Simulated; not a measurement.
# C4H10Si2 at 2 levels of theory: results, times and hardware

C4H10Si2 (SMILES CCC1=C[SiH2][SiH2]1) has 16 atoms, and is taken here as neutral and with spin multiplicity 1. A run at the r²SCAN-D4/def2-SVP level (142 basis functions) took 1.9 s, on 4 threads of an Arm Neoverse V1.

Neighbour distances include: Si–Si 2.33 Å, Si–C 1.89 to 1.91 Å, C–C 1.34 to 1.53 Å, Si–H 1.47 Å. Single points, computed with an electronic-structure code. Each one ran with 4 threads of an Arm Neoverse V1.
- r²SCAN-D4 (def2-SVP, 142 functions; no search from other starts): 1.9 s; energy −736.93907 hartree
- HF (STO-3G, 48 functions): 0.18 s; energy −726.62172 hartree

No ratio is drawn from the two times, since the runs differ in settings.

The r²SCAN-D4/def2-SVP run was launched with `dft run input.yaml --threads 4 --pin off --max-ram 7830MiB --events-out events.jsonl --progress --plain --runs-dir runs`.

Each time is the wall time of a single run on a shared host, where other jobs can slow it. The times of the program are those of a development build of December 2026. Unless noted, its times include a search for a lower state from other starts. Results belong to these settings; their convergence is not shown here.
